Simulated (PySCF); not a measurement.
# How long does PBE0 take for C9H24N4?

C9H24N4 (SMILES CN(C)C(N(C)C)(N(C)C)N(C)C) has 37 atoms, and is taken here as neutral and with spin multiplicity 1. An NMR calculation at the PBE0/pcSseg-1 level (341 basis functions) finished in 83 s in PySCF, on 2 threads of an Intel Xeon Platinum 8488C (Sapphire Rapids).

Neighbour distances: C–N 1.44 to 1.47 Å, C–H 1.10 to 1.11 Å. NMR calculations, run with PySCF 2.14.0 (with in-house routines). Settings: pcSseg-1 (341 functions); density fitting. Each run used 2 threads of an Intel Xeon Platinum 8488C (Sapphire Rapids).
- PBE0: 83 s; mean C shielding 136.5 ppm, mean H shielding 28.73 ppm, HOMO–LUMO gap 6.55 eV
- mPW1PW91: 94 s; mean C shielding 135.7 ppm, mean H shielding 28.79 ppm, HOMO–LUMO gap 6.62 eV

No cost ratio is given, since the runs differ in settings.

Each time is the wall time of a single run on a shared host, where other jobs can slow it. The results hold for the settings shown, and need not be converged.
